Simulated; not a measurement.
# MoH: results and run times by method

MoH has 2 atoms, and is taken here as neutral and with spin multiplicity 2. A run at the RPA@PBE/def2-TZVPP level (70 basis functions) finished in 56 s, on 1 thread of an Intel Xeon Platinum 8259CL (Cascade Lake).

Neighbour distances: Mo–H 1.69 Å. Single points, computed with an electronic-structure code. Settings: unrestricted; core potential.

| Method | Basis | Energy (hartree) | Correlation energy (hartree) | Wall time | Hardware | Notes |
| --- | --- | --- | --- | --- | --- | --- |
| PBE | def2-TZVPP (70 functions) | −68.65394 | – | 46 s | 1 thread, Intel Xeon Platinum 8259CL (Cascade Lake) |  |
| r²SCAN | def2-TZVPP (70 functions) | −68.67243 | – | 69 s | 1 thread, Intel Xeon Platinum 8259CL (Cascade Lake) |  |
| HF | def2-TZVPP (70 functions) | −68.01737 | – | 13 s | 1 thread, Intel Xeon Platinum 8259CL (Cascade Lake) |  |
| B3LYP | def2-TZVPP (70 functions) | −68.66564 | – | 54 s | 1 thread, Intel Xeon Platinum 8259CL (Cascade Lake) |  |
| PBE0 | def2-TZVPP (70 functions) | −68.62352 | – | 27 s | 1 thread, Intel Xeon Platinum 8259CL (Cascade Lake) |  |
| ωB97M-V | def2-TZVPP (70 functions) | −68.53079 | – | 1.9 min | 1 thread, Intel Xeon Platinum 8259CL (Cascade Lake) |  |
| B2PLYP | def2-TZVPP (70 functions) | −68.45276 | – | 47 s | 1 thread, Intel Xeon Platinum 8259CL (Cascade Lake) | 4 frozen orbitals |
| B2PLYP | def2-QZVPP (111 functions) | −68.45869 | – | 50 s | 1 × NVIDIA H100 + 2 threads, AMD EPYC 7R13 (Zen 3) | 4 frozen orbitals |
| MP2 | def2-SVP (36 functions) | −68.08069 | −0.08972 | 4.0 s | 1 thread, Intel Xeon Platinum 8259CL (Cascade Lake) | 4 frozen orbitals |
| RPA@PBE | def2-TZVPP (70 functions) | −68.26839 | −0.27755 | 56 s | 1 thread, Intel Xeon Platinum 8259CL (Cascade Lake) | 4 frozen orbitals |

No ratio to PBE/def2-TZVPP is drawn for the higher levels, because of different hardware or settings or searches for a lower state. ⟨S²⟩ of the unrestricted determinant reaches 2.76, against 0.75 for a pure spin state. A busy host probably lengthened the run of HF/def2-TZVPP.

The RPA@PBE/def2-TZVPP run was launched with `dft run in.yaml --threads 1 --pin off --events-out ev --progress --plain --max-ram 2393MiB`.

Times are wall-clock times, each measured once on a shared host, where other jobs can slow it. Other jobs may have used the GPU too. The times of the program are those of a development build of December 2026. Unless noted, its times include a search for a lower state from other starts. Results belong to these settings; their convergence is not shown here.
